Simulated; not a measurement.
# The cost of calculations on C2H7CuOS

C2H7CuOS has 12 atoms, and is taken here with a charge of −1 and with spin multiplicity 2. A run at the PBE0-D4/def2-TZVPD level (271 basis functions) took 73 s, on 4 threads of an Arm Neoverse V1. Every run below took under five minutes.

Neighbour distances include: Cu–S 2.15 Å, Cu–O 1.78 Å, C–S 1.83 Å, O–H 0.98 Å. Single points, computed with an electronic-structure code. Settings: def2-TZVPD (271 functions); unrestricted; no search from other starts. Each one ran with 4 threads of an Arm Neoverse V1.

| Method | Energy (hartree) | Wall time | Notes |
| --- | --- | --- | --- |
| PBE-D4 | −2193.87896 | 21 s | started from an earlier run |
| PBE0-D4 | −2193.90377 | 73 s |  |

No ratio is drawn from the two times, since the runs differ in settings. The highest filled level lies above zero in at least one run, where the extra charge is then held only by the finite basis.

The PBE0-D4 run was launched with `dft run in.yaml --threads 4 --pin off --events-out ev --progress --plain --max-ram 4787MiB`.

Times are wall-clock times, each measured once on a shared host, where other jobs can slow it. The times of the program are those of a development build of December 2026. Results belong to these settings; their convergence is not shown here.
